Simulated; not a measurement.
# What PBE and r²SCAN cost for CrGe

The system is a crystal of composition CrGe. A run at the r²SCAN level (2 atoms, 18×18×12 k mesh) took 32 s, on 1 thread of an AMD EPYC 9R45 (Zen 5). Every run below took under five minutes.

Cell: 2 atoms, space group P-6m2, edges of 2.893, 2.893 and 3.791 Å, angles of 90°, 90° and 120°, 13.74 Å³ per atom. Single points with forces, stress and populations, run with an electronic-structure code. Settings: an 18×18×12 k mesh; spin-polarised. Each one ran with 1 thread of an AMD EPYC 9R45 (Zen 5).
- PBE (plane waves to 420 eV with PAW; also bands on a path, DOS, Bader charges and fields on a grid): 31 s; no gap, pressure 0.0 GPa, net moment 1.03 μB
- r²SCAN (plane waves to 500 eV with PAW): 32 s; no gap, pressure 3.6 GPa, net moment 1.98 μB

No ratio is drawn from the two times, since the runs differ in settings.

Starting cell: 2 atoms, space group P-6m2, edges of 2.970, 2.970 and 3.523 Å, angles of 90°, 90° and 120°, 13.46 Å³ per atom. Relaxation of cell and atoms, run with an electronic-structure code. Settings: plane waves to 500 eV with PAW; an 18×18×12 k mesh; no spin polarisation. r²SCAN took 2.5 min on 1 thread of an Arm Neoverse V1. Result: relaxed volume 13.49 Å³/atom, no gap.

The r²SCAN (single point) run was launched with `dft run input.yaml --threads 1 --pin off --max-ram 2560MiB --backend cpu --events-out ev --progress --plain --runs-dir out`.

Times are wall-clock times, each measured once on a shared host, where other jobs can slow it. The program was a development build of December 2026, and later builds may differ in speed. With spin, its times can include a search for a lower state. Some runs may not have reached the lowest state. The results hold for the settings shown, and need not be converged.
